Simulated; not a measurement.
The cost of calculations on CH4OSi2

CH4OSi2 (SMILES O[Si]#C[SiH3]) has 8 atoms, and is taken here as neutral and with spin multiplicity 1. A run at the CCSD(T)/def2-TZVPP level (202 basis functions) finished in 59 s, on 2 threads of an Arm Neoverse V2. Every run below took under five minutes.

Neighbour distances: Si–O 1.63 Å, Si–C 1.65 to 1.82 Å, Si–H 1.49 Å, O–H 0.96 Å. Single points, computed with an electronic-structure code. Settings: def2-TZVPP (202 functions). Each run used 2 threads of an Arm Neoverse V2.

Method     Energy (hartree)  Correlation energy (hartree)  HOMO–LUMO gap (eV)  Wall time  Notes
PBE-D4     −694.26491        –                             –                   2.0 s
r²SCAN-D4  −694.57534        –                             –                   4.6 s
B3LYP-D4   −694.74336        –                             –                   2.9 s
PBE0-D4    −694.31315        –                             3.20                3.0 s
ωB97M-V    −694.60087        –                             –                   9.5 s
CCSD(T)    −693.58572        −0.70172                      –                   59 s       12 frozen orbitals

At the same numerical settings on the same kind of machine, r²SCAN-D4 took about 2.3 times as long as PBE-D4, ωB97M-V about 4.7 times and CCSD(T) about 29 times.

The CCSD(T) run was launched with:
    dft run in.yaml --threads 2 --pin off --events-out ev --progress --plain --max-ram 4352MiB

Times are wall-clock times, each measured once on a shared host, where other jobs can slow it. The times of the program are those of a development build of December 2026. Unless noted, its times include a search for a lower state from other starts. The results hold for the settings shown, and need not be converged.
